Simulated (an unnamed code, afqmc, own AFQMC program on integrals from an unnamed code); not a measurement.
# Timings for MgSi: PBE and more

MgSi has 2 atoms, and is taken here as neutral and with spin multiplicity 1.

Neighbour distances: Mg–Si 2.53 Å. The geometry need not be a minimum. Single points, run with the unnamed code.

| Method | Basis | Energy (hartree) | Correlation energy (hartree) | Wall time | Hardware | Notes |
| --- | --- | --- | --- | --- | --- | --- |
| PBE | cc-pVDZ (36 functions) | −489.19723 | – | 3.3 s | 1 thread, AMD EPYC 9R45 (Zen 5) | unrestricted |
| B97M-V | cc-pVDZ (36 functions) | −489.34344 | – | 12 s | 1 thread, AMD EPYC 9R45 (Zen 5) | unrestricted |
| r²SCAN | cc-pVDZ (36 functions) | −489.40966 | – | 21 s | 1 thread, Intel Xeon Platinum 8259CL (Cascade Lake) | unrestricted |
| HF | cc-pVDZ (36 functions) | −488.46351 | – | 0.87 s | 1 thread, AMD EPYC 9R45 (Zen 5) | unrestricted |
| B3LYP | cc-pVDZ (36 functions) | −489.50430 | – | 4.2 s | 1 thread, AMD EPYC 9R45 (Zen 5) | unrestricted |
| CAM-B3LYP | cc-pVDZ (36 functions) | −489.45992 | – | 2.3 s | 1 thread, AMD EPYC 9R45 (Zen 5) | unrestricted |
| ωB97M-V | cc-pVDZ (36 functions) | −489.42629 | – | 16 s | 1 thread, Intel Xeon Platinum 8259CL (Cascade Lake) | unrestricted |
| B2PLYP | cc-pVDZ (36 functions) | −489.22150 | – | 4.6 s | 1 thread, AMD EPYC 9R45 (Zen 5) | 10 frozen orbitals; unrestricted |
| MP2 | cc-pVDZ (36 functions) | −488.52511 | −0.06162 | 1.3 s | 1 thread, Arm Neoverse V2 | 10 frozen orbitals; unrestricted; density fitting |
| RPA@PBE | cc-pVDZ (36 functions) | −488.63414 | −0.19604 | 4.7 s | 1 thread, AMD EPYC 9R45 (Zen 5) | 10 frozen orbitals; unrestricted |
| SC-NEVPT2(2,2) | cc-pVDZ (36 functions) | −488.51434 | – | 1.6 s | 1 thread, Arm Neoverse V2 | frozen core |
| CCSD(T) | cc-pVDZ (36 functions) | −488.54797 | −0.13865 | 0.75 s | 1 thread, AMD EPYC 9R45 (Zen 5) | 10 frozen orbitals; also forces |
| CCSD(T) | def2-QZVPP (133 functions) | −488.59286 | −0.16552 | 14 s | 1 thread, Arm Neoverse V2 | 10 frozen orbitals |
| full CI | cc-pVDZ (36 functions) | −488.55568 | – | 11 s | 1 thread, AMD EPYC 9R45 (Zen 5) | 10 frozen orbitals |
| full CI | cc-pVDZ (36 functions) | −488.55568 | – | 39 s | 1 × NVIDIA H100 + 1 thread, AMD EPYC 7R13 (Zen 3) | 10 frozen orbitals |

No ratio to PBE/cc-pVDZ is drawn for the higher levels, because of different hardware or settings or searches for a lower state. ⟨S²⟩ of the unrestricted determinant reaches 1.69, against 0.00 for a pure spin state.

The geometry is the same as above. Single points, computed with afqmc (an in-house AFQMC program). Settings: 6 correlated electrons; integrals made beforehand.

| Method | Basis | Energy (hartree) | Hardware | Notes |
| --- | --- | --- | --- | --- |
| AFQMC/HF | cc-pVDZ (36 functions) | −488.54531 | 1 × NVIDIA H100 + 2 threads, AMD EPYC 7R13 (Zen 3) | phaseless, with the HF trial state; statistical error 0.75 millihartree |
| AFQMC/HF | cc-pVTZ (68 functions) | −488.58481 | 1 thread, Arm Neoverse V2 | phaseless, with the HF trial state; statistical error 2.49 millihartree |

Another geometry was used too. No bond of normal length joins Si and Mg, which come within 6.83 Å. The geometry need not be a minimum. Single points, computed with the unnamed code. Settings: cc-pVDZ (36 functions).

| Method | Energy (hartree) | Correlation energy (hartree) | Wall time | Hardware | Notes |
| --- | --- | --- | --- | --- | --- |
| PBE | −489.15075 | – | 13 s | 1 thread, AMD EPYC 7R13 (Zen 3) | unrestricted |
| CCSDT(Q) | −488.51875 | −0.12332 | 2.7 s | 1 × NVIDIA H100 + 1 thread, AMD EPYC 7R13 (Zen 3) | 10 frozen orbitals |
| CCSDTQ | −488.51979 | −0.12436 | 4.0 s | 1 × NVIDIA H100 + 1 thread, AMD EPYC 7R13 (Zen 3) | 10 frozen orbitals |

No ratio to PBE is drawn for CCSDT(Q) or CCSDTQ, since the runs differ in hardware and settings. ⟨S²⟩ of the unrestricted determinant reaches 1.01, against 0.00 for a pure spin state.

The AFQMC/HF/cc-pVTZ run was launched with `afqmc ham --method phaseless --trial hf --walkers 120 --populations 1 --least-time 40 --time-step 0.005 --steps-per-block 20 --equilibration-blocks 112 --max-blocks 600 --target-error 0.00087 --factor-cut 1e-05 --seed 2455 --taylor-order 6`.

Times are wall-clock times, each measured once on a shared host, where other jobs can slow it. Other jobs may have used the GPU too. The times of the unnamed code are those of a development build of December 2026. Unless noted, its times include a search for a lower state from other starts. Results belong to these settings; their convergence is not shown here.
